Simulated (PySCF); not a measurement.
# What LDA and PBE0 cost for C5H10GeO

C5H10GeO (SMILES OC[CH]1C=C[CH2][GeH2]1) has 17 atoms, and is taken here as neutral and with spin multiplicity 1. A TDDFT calculation at the PBE0/def2-SVPD level (241 basis functions) needed 86 s in PySCF, on 1 thread of an Arm Neoverse N1.

Neighbour distances include: Ge–C 1.98 to 2.00 Å, C–O 1.41 Å, C–C 1.32 to 1.52 Å, Ge–H 1.50 to 1.51 Å. TDDFT calculations with polarisability, run with PySCF 2.14.0 (with in-house routines). Settings: def2-SVPD (241 functions); density fitting. Each run used 1 thread of an Arm Neoverse N1.

| Method | Lowest singlet excitation (eV) | HOMO–LUMO gap (eV) | Wall time | Notes |
| --- | --- | --- | --- | --- |
| LDA | 5.58 | 5.20 | 61 s | 6 singlets and 5 triplets; Tamm–Dancoff |
| PBE0 | 6.34 | 7.21 | 86 s | 6 singlets and 2 triplets |

No ratio is drawn from the two times, since the runs differ in settings.

Times are wall-clock times, each measured once on a host shared with other jobs, which makes it rough. The results hold for the settings shown, and need not be converged.
